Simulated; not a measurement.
# The cost of calculations on CH6BNOS

CH6BNOS (SMILES OBNCS) has 11 atoms, and is taken here as neutral and with spin multiplicity 1. A run at the CCSD(T)/def2-TZVPP level (250 basis functions) finished in 1.8 min, on 4 threads of an Arm Neoverse V2. Every run below took under five minutes.

Neighbour distances include: C–S 1.83 Å, B–O 1.36 Å, C–N 1.43 Å, B–N 1.42 Å. Single points, run with an electronic-structure code. Each one ran with 4 threads of an Arm Neoverse V2.

| Method | Basis | Energy (hartree) | Correlation energy (hartree) | HOMO–LUMO gap (eV) | Dipole (D) | Wall time | Notes |
| --- | --- | --- | --- | --- | --- | --- | --- |
| PBE-D4 | def2-TZVPP (250 functions) | −594.50470 | – | 5.08 | 3.04 | 2.0 s | also forces |
| r²SCAN-D4 | def2-TZVPP (250 functions) | −594.77685 | – | 5.67 | 3.05 | 3.7 s | also forces |
| B3LYP-D4 | def2-TZVPP (250 functions) | −594.95339 | – | 6.79 | 3.07 | 3.2 s | also forces |
| PBE0-D4 | def2-TZVPP (250 functions) | −594.55198 | – | 7.31 | – | 2.1 s |  |
| ωB97X-V | def2-TZVPP (250 functions) | −594.79196 | – | 11.75 | – | 6.0 s |  |
| B2PLYP | def2-TZVPP (250 functions) | −594.63053 | – | – | – | 4.2 s | 9 frozen orbitals |
| MP2 | def2-QZVPP (478 functions) | −594.05880 | −0.97148 | – | – | 16 s | 9 frozen orbitals |
| CCSD(T) | def2-TZVPP (250 functions) | −594.05027 | −0.98371 | – | – | 1.8 min | 9 frozen orbitals |

On like hardware and at like settings, r²SCAN-D4/def2-TZVPP took about 1.8 times as long as PBE-D4/def2-TZVPP, and B3LYP-D4/def2-TZVPP about 1.6 times. No ratio to PBE-D4/def2-TZVPP is drawn for the other higher levels, since the runs differ in settings.

The CCSD(T)/def2-TZVPP run was launched with `dft run in.yaml --threads 4 --pin off --events-out ev --progress --plain --max-ram 10444MiB`.

Each time is the wall time of a single run on a host shared with other jobs, which makes it rough. The program was a development build of December 2026, and later builds may differ in speed. Unless noted, its times include a search for a lower state from other starts. Results belong to these settings; their convergence is not shown here.
